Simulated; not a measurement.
# What PBE and HSE06 cost for BaS3

The system is a crystal of composition BaS3. A run at the HSE06 level (8 atoms, 2×2×4 k mesh) needed 69 s, on 4 threads of an Arm Neoverse V1. Every run below took under five minutes.

Cell: 8 atoms, space group P-42_1m, edges of 6.924, 6.924 and 4.204 Å, angles of 90°, 25.19 Å³ per atom. Single points with forces, stress and bands on a path, computed with an electronic-structure code. Settings: no spin polarisation. Each run used 4 threads of an Arm Neoverse V1.
- PBE (plane waves to 420 eV with PAW; 4×4×6 mesh; also fields on a grid): 14 s; gap 1.45 eV, pressure 0.8 GPa, largest force 0.206 eV/Å
- r²SCAN (plane waves to 500 eV with PAW; 4×4×6 mesh): 13 s; gap 1.79 eV, pressure 0.0 GPa, largest force 0.001 eV/Å
- HSE06 (plane waves to 420 eV with PAW; 2×2×4 mesh): 69 s; gap 2.49 eV, pressure −0.3 GPa, largest force 0.177 eV/Å
- PBE0 (plane waves to 420 eV with PAW; 2×2×4 mesh; also fields on a grid): 70 s; gap 3.21 eV, pressure −0.4 GPa, largest force 0.190 eV/Å

No ratio to PBE is drawn for r²SCAN, HSE06 or PBE0, since the runs differ in settings.

Starting cell: 8 atoms, space group P-42_1m, edges of 6.957, 6.957 and 4.214 Å, angles of 90°, 25.50 Å³ per atom. Relaxation of cell and atoms, computed with an electronic-structure code. Further output: fields on a grid. Settings: plane waves to 500 eV with PAW; a 4×4×6 k mesh; no spin polarisation. r²SCAN took 47 s on 4 threads of an Arm Neoverse V1. Result: relaxed volume 25.19 Å³/atom, gap 1.79 eV.

The HSE06 run was launched with `dft run input.yaml --threads 4 --pin off --max-ram 5529MiB --backend cpu --events-out ev --progress --plain --runs-dir out`.

Each time is the wall time of a single run on a shared host, where other jobs can slow it. The program was a development build of December 2026, and later builds may differ in speed. Gaps are read on the k mesh, which can miss the band edges. The results hold for the settings shown, and need not be converged.
